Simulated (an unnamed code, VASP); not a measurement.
# What r²SCAN cost for Sr2HfO4

The system is a crystal of composition Sr2HfO4. A relaxation of cell and atoms at the r²SCAN+rVV10 level (7 atoms, 4×4×6 k mesh) took 97 min in VASP, with 1 MPI rank on an AMD EPYC (Zen 5).

Starting cell: 7 atoms, space group P-42m, edges of 6.314, 6.314 and 3.428 Å, angles of 90°, 19.52 Å³ per atom. Relaxation of cell and atoms, run with VASP 6.6.1. Settings: plane waves to 660 eV with PAW (Hf_pv, O, Sr_sv); a 4×4×6 k mesh; no spin polarisation. r²SCAN+rVV10 took 97 min with 1 MPI rank on an AMD EPYC (Zen 5). Result: relaxed volume 18.95 Å³/atom, gap 3.61 eV.

The time of r²SCAN+rVV10 includes a first relaxation with PBE, which took 16 min.

Starting cell: 14 atoms, space group P1, edges of 6.394, 6.329 and 6.857 Å, angles of 90.2°, 90.8° and 90.7°, 19.82 Å³ per atom. Relaxation of cell and atoms, run with the unnamed code. Further output: fields on a grid. Settings: plane waves to 420 eV with PAW; a 4×4×4 k mesh; no spin polarisation; PBEsol. Result: relaxed volume 17.18 Å³/atom, gap 3.63 eV.

Each step of the r²SCAN+rVV10 run was launched with `mpirun -np 1 vasp_std > vasp.out`.

Times are wall-clock times, each measured once on a shared host, where other jobs can slow it. Gaps are read on the k mesh, which can miss the band edges. Results belong to these settings; their convergence is not shown here.
